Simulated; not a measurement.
C2H5AlClF at 3 levels of theory: results, times and hardware

C2H5AlClF (SMILES [CH3][Al-]1([F])[CH2][Cl+]1) has 10 atoms, and is taken here as neutral and with spin multiplicity 1. A run at the CCSD(T)/def2-SVP level (103 basis functions) took 6.0 s, on 2 threads of an Intel Xeon Platinum 8488C (Sapphire Rapids).

Neighbour distances include: Al–Cl 2.55 Å, C–Cl 1.90 Å, Al–F 1.67 Å, Al–C 1.94 to 1.96 Å. Single points, run with an electronic-structure code. Each run used 2 threads of an Intel Xeon Platinum 8488C (Sapphire Rapids).

Method   Basis                       Energy (hartree)  Correlation energy (hartree)  Wall time  Notes
MP2      def2-TZVPP (247 functions)  −880.55986        −0.86901                      4.5 s      13 frozen orbitals
CCSD(T)  def2-SVP (103 functions)    −879.96209        −0.73127                      6.0 s      13 frozen orbitals

No cost ratio is given, since the runs differ in settings.

Another geometry was used too. Neighbour distances include: Al–Cl 2.30 Å, C–Cl 1.84 Å, Al–F 1.65 Å, Al–C 1.98 to 2.01 Å. Single point, run with an electronic-structure code. Settings: def2-SVP (103 functions); no search from other starts. r²SCAN-D4 took 1.3 s on 2 threads of an Intel Xeon Platinum 8488C (Sapphire Rapids). Result: energy −881.27268 hartree, HOMO–LUMO gap 6.12 eV.

The CCSD(T)/def2-SVP run was launched with:
    dft run input.yaml --threads 2 --pin off --max-ram 5220MiB --events-out events.jsonl --progress --plain --runs-dir runs

Each time is the wall time of a single run on a shared host, where other jobs can slow it. The program was a development build of December 2026, and later builds may differ in speed. Unless noted, its times include a search for a lower state from other starts. The results hold for the settings shown, and need not be converged.
